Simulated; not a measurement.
# Timings for C5H5BrClF: HF and r²SCAN

C5H5BrClF (SMILES FC1(Br)C2CCC21Cl) has 13 atoms, and is taken here as neutral and with spin multiplicity 1. A run at the r²SCAN-D4/def2-SVP level (159 basis functions) needed 2.7 s, on 4 threads of an Arm Neoverse V1. Every run below took under ten seconds.

Neighbour distances include: C–Br 1.91 Å, C–Cl 1.74 Å, C–F 1.35 Å, C–C 1.49 to 1.55 Å. Single points, run with an electronic-structure code. Each run used 4 threads of an Arm Neoverse V1.

| Method | Basis | Energy (hartree) | Wall time | Notes |
| --- | --- | --- | --- | --- |
| r²SCAN-D4 | def2-SVP (159 functions) | −3326.80477 | 2.7 s | no search from other starts |
| HF | STO-3G (62 functions) | −3287.17449 | 0.34 s |  |

No cost ratio is given, since the runs differ in settings.

The r²SCAN-D4/def2-SVP run was launched with `dft run input.yaml --threads 4 --pin off --max-ram 7830MiB --events-out events.jsonl --progress --plain --runs-dir runs`.

Times are wall-clock times, each measured once on a shared host, where other jobs can slow it. The times of the program are those of a development build of December 2026. Unless noted, its times include a search for a lower state from other starts. Results belong to these settings; their convergence is not shown here.
